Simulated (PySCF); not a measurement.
# C5H5Gd at 2 levels of theory: results, times and hardware

C5H5Gd has 11 atoms, and is taken here with a charge of +1 and with spin multiplicity 1. A run at the M06-L level (126 basis functions) needed 24 s in PySCF, on 2 threads of an Intel Xeon Platinum 8259CL (Cascade Lake), building on an earlier run. Every run below took under a minute.

Neighbour distances: Gd–C 2.69 Å, C–C 1.42 Å, C–H 1.09 Å. Single points with forces, run with PySCF 2.14.0. Settings: Gd lcecp-0-SVP with ECP54, C def2-SVP, H def2-SVP (126 functions); density fitting; 8 f electrons in the core, outside the multiplicity; started from an earlier run. Each one ran with 2 threads of an Intel Xeon Platinum 8259CL (Cascade Lake).

| Method | Energy (hartree) | HOMO–LUMO gap (eV) | Wall time |
| --- | --- | --- | --- |
| M06-L | −223.10042 | 3.78 | 24 s |
| TPSS | −223.16330 | 3.14 | 24 s |

No ratio is drawn from the two times, because of a start from an earlier run.

The M06-L run was launched with `OMP_NUM_THREADS=2 python run.py`.

Times are wall-clock times, each measured once on a shared host, where other jobs can slow it. Results belong to these settings; their convergence is not shown here.
